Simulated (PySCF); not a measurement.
# What CAM-B3LYP and PBE0 cost for C5H6N2

C5H6N2 (SMILES N#CC#CCCN) has 13 atoms, and is taken here as neutral and with spin multiplicity 1. A run at the PBE0/def2-SVP level (128 basis functions) needed 5.5 s in PySCF, on 1 thread of an Arm Neoverse V1.

Neighbour distances: C–N 1.15 to 1.45 Å, C–C 1.21 to 1.54 Å, N–H 1.01 Å, C–H 1.09 to 1.10 Å. TDDFT calculation with polarisability, computed with PySCF 2.14.0 (with in-house routines). Settings: def2-SVPD (188 functions); density fitting; continuum solvent, cyclohexane. CAM-B3LYP (6 singlets) took 26 s on 1 thread of an Arm Neoverse V1. Result: lowest singlet excitation 5.17 eV, HOMO–LUMO gap 8.81 eV.

The geometry is the same as above. Single point, computed with PySCF 2.14.0 (with in-house routines). Settings: def2-SVP (128 functions); density fitting; continuum solvent, cyclohexane. PBE0 took 5.5 s on 1 thread of an Arm Neoverse V1. Result: energy −302.97760 hartree, HOMO–LUMO gap 6.06 eV, dipole 6.14 D.

Times are wall-clock times, each measured once on a host shared with other jobs, which makes it rough. Results belong to these settings; their convergence is not shown here.
